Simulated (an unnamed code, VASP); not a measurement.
# The cost of calculations on InI2Br

The system is a crystal of composition InI2Br. A relaxation of cell and atoms at the r²SCAN+rVV10 level (4 atoms, 6×6×6 k mesh) took 75 s in the unnamed code, on 2 threads of an Intel Xeon at 2.7 GHz.

Starting cell: 4 atoms, space group R-3m, edges of 8.569 Å, angles of 28.7°, 32.04 Å³ per atom. Relaxation of cell and atoms, computed with the unnamed code. Settings: plane waves to 500 eV with PAW; a 6×6×6 k mesh; no spin polarisation. r²SCAN+rVV10 took 75 s on 2 threads of an Intel Xeon at 2.7 GHz. Result: relaxed volume 32.70 Å³/atom, gap 0.06 eV.

Another cell: 8 atoms, space group C2/m, edges of 8.872, 16.745 and 8.872 Å, angles of 28.3°, 28.7° and 28.3°, 32.96 Å³ per atom. Single point with forces and stress, computed with VASP 6.6.1. Settings: plane waves to 500 eV with PAW (Br, I, In_d); a 6×4×6 k mesh; no spin polarisation; PBEsol. Result: no gap, pressure 0.0 GPa, largest force 0.010 eV/Å.

The r²SCAN+rVV10 run was launched with `dft run input.yaml --threads 2 --pin off --max-ram 2211MiB --backend cpu --events-out ev --progress --plain --runs-dir out`.

Times are wall-clock times, each measured once on a shared host, where other jobs can slow it. The times of the unnamed code are those of a development build of December 2026. Gaps are read on the k mesh, which can miss the band edges. The results hold for the settings shown, and need not be converged.
